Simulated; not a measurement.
# ZnGa26P26O at 3 levels of theory: results, times and hardware

The system is a supercell of composition ZnGa26P26O. A run at the HSE06 level (54 atoms, 1×1×1 shifted k mesh) finished in 17 s, on one NVIDIA H100 GPU and 4 threads of an AMD EPYC 7R13 (Zen 3), building on an earlier run.

Cell: 54 atoms, edges of 11.565 Å, angles of 60°, 20.25 Å³ per atom. Single points with forces, run with an electronic-structure code. Settings: no spin polarisation. Each run used one NVIDIA H100 GPU and 4 threads of an AMD EPYC 7R13 (Zen 3).
- PBE (plane waves to 420 eV with PAW (an earlier set); 2×2×2 shifted mesh; started from an earlier run; also populations and analysis of states): 5.2 s; gap 0.99 eV, largest force 0.032 eV/Å
- r²SCAN (plane waves to 500 eV with PAW (an earlier set); 2×2×2 shifted mesh): 4.1 s; gap 1.26 eV, largest force 0.169 eV/Å
- HSE06 (plane waves to 420 eV with PAW (an earlier set); 1×1×1 shifted mesh; started from an earlier run; also populations and analysis of states): 17 s; gap 1.83 eV, largest force 0.358 eV/Å

No ratio to PBE is drawn for r²SCAN or HSE06, since the runs differ in settings. At one k point in this cell, the results of HSE06 may be off.

Times are wall-clock times, each measured once on a host shared with other jobs, which makes it rough. Other jobs may have used the GPU too. The program was a development build of December 2026, and later builds may differ in speed. Gaps lie between the cell's highest filled and lowest empty level on the k mesh. Results belong to these settings; their convergence is not shown here.
